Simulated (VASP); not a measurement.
# What PBE and B3LYP cost for CdClF

The system is CdClF in a periodic box. A run at the B3LYP-D3(BJ) level (3 atoms, 1×1×1 k mesh) took 5.1 min in VASP, with 1 MPI rank on an AMD EPYC 9R45 (Zen 5). Every run below took under ten minutes.

Cell: 3 atoms, edges of 10.000, 14.000 and 10.000 Å, angles of 90°. Single points with forces and stress, computed with VASP 6.6.1. Settings: a 1×1×1 k mesh; no spin polarisation. Each one ran with 1 MPI rank on an AMD EPYC 9R45 (Zen 5).
- PBE (plane waves to 520 eV with PAW (Cd, Cl, F)): 66 s; gap 4.54 eV, largest force 0.656 eV/Å
- B3LYP-D3(BJ) (plane waves to 400 eV with PAW (Cd, Cl, F_s)): 5.1 min; gap 6.24 eV, largest force 0.729 eV/Å
- r²SCAN0 (plane waves to 400 eV with PAW (Cd, Cl, F_s); PRECFOCK = Fast; also fields on a grid): 5.1 min; gap 7.21 eV, largest force 0.283 eV/Å

No ratio to PBE is drawn for B3LYP-D3(BJ) or r²SCAN0, since the runs differ in settings. The times of B3LYP-D3(BJ) and r²SCAN0 include a first step with PBE, which took 39 s and 36 s.

Each step of the B3LYP-D3(BJ) run was launched with `mpirun -np 1 vasp_gam > vasp.out`.

Each time is the wall time of a single run on a host shared with other jobs, which makes it rough. Gaps lie between the cell's highest filled and lowest empty level on the k mesh. The results hold for the settings shown, and need not be converged.
